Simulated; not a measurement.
# How long does B3LYP take for KRh2As2?

The system is a crystal of composition KRh2As2. A run at the B3LYP level (5 atoms, 6×6×6 k mesh) finished in 2.4 min, on 4 threads of an Arm Neoverse V2.

Starting cell: 5 atoms, space group I4/mmm, edges of 7.275 Å, angles of 148°, 148° and 45.8°, 21.50 Å³ per atom. Relaxations of cell and atoms, run with an electronic-structure code. Settings: no spin polarisation.

| Method | Basis | k mesh | Relaxed volume (Å³/atom) | Gap (eV) | Wall time | Hardware |
| --- | --- | --- | --- | --- | --- | --- |
| PBE | PAW, 420 eV | 6×6×6 | 22.02 | none | 15 s | 1 thread, Intel Xeon 6975P-C (Granite Rapids) |
| r²SCAN | PAW, 500 eV | 14×14×14 | 21.47 | none | 17 min | 1 thread, Arm Neoverse N1 |

No cost ratio is given, since the runs differ in hardware and settings.

Another cell: 5 atoms, space group I4/mmm, edges of 7.212 Å, angles of 147.6°, 147.6° and 46.5°, 21.50 Å³ per atom. Single points with forces, stress, populations and fields on a grid, run with an electronic-structure code. Settings: plane waves to 420 eV with PAW; a 6×6×6 k mesh; no spin polarisation. Each one ran with 4 threads of an Arm Neoverse V2.

| Method | Gap (eV) | Pressure (GPa) | Largest force (eV/Å) | Wall time | Notes |
| --- | --- | --- | --- | --- | --- |
| PBE | none | 0.9 | 0.043 | 2.8 s |  |
| B3LYP | none | 1.7 | 0.292 | 2.4 min | also DOS |

No cost ratio is given, since the runs differ in settings.

The B3LYP run was launched with `dft run input.yaml --threads 4 --pin off --max-ram 8192MiB --backend cpu --events-out ev --progress --plain --runs-dir out`.

Each time is the wall time of a single run on a host shared with other jobs, which makes it rough. The program was a development build of December 2026, and later builds may differ in speed. Results belong to these settings; their convergence is not shown here.
